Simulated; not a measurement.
Timings for W2S4: PBE, MP2 and more

W2S4 has 6 atoms, and is taken here with a charge of −1 and with spin multiplicity 4, which need not be its ground state. A run at the MP2/def2-TZVPD level (270 basis functions) needed 18 s, on 4 threads of an Arm Neoverse V2, building on an earlier run. Every run below took under five minutes.

Neighbour distances: W–W 2.49 Å, W–S 2.19 to 2.38 Å. Single points, computed with an electronic-structure code. Settings: def2-TZVPD (270 functions); unrestricted; no search from other starts; core potential; started from an earlier run. Each run used 4 threads of an Arm Neoverse V2.

Method        Energy (hartree)  Correlation energy (hartree)  Wall time  Notes
PBE-D4        −1726.75549       –                             13 s
r²SCAN-D4     −1727.29693       –                             27 s
BHLYP-D4      −1727.01644       –                             94 s
CAM-B3LYP-D4  −1727.21882       –                             49 s
PBE0-D4       −1726.74420       –                             73 s
MP2           −1724.67267       −1.47818                      18 s       20 frozen orbitals

No ratio to PBE-D4 is drawn for the higher levels, because of a start from an earlier run. ⟨S²⟩ of the unrestricted determinant reaches 3.97, against 3.75 for a pure spin state.

The MP2 run was launched with:
    dft run in.yaml --threads 4 --pin off --events-out ev --progress --plain --max-ram 4787MiB

Times are wall-clock times, each measured once on a host shared with other jobs, which makes it rough. The program was a development build of December 2026, and later builds may differ in speed. Results belong to these settings; their convergence is not shown here.
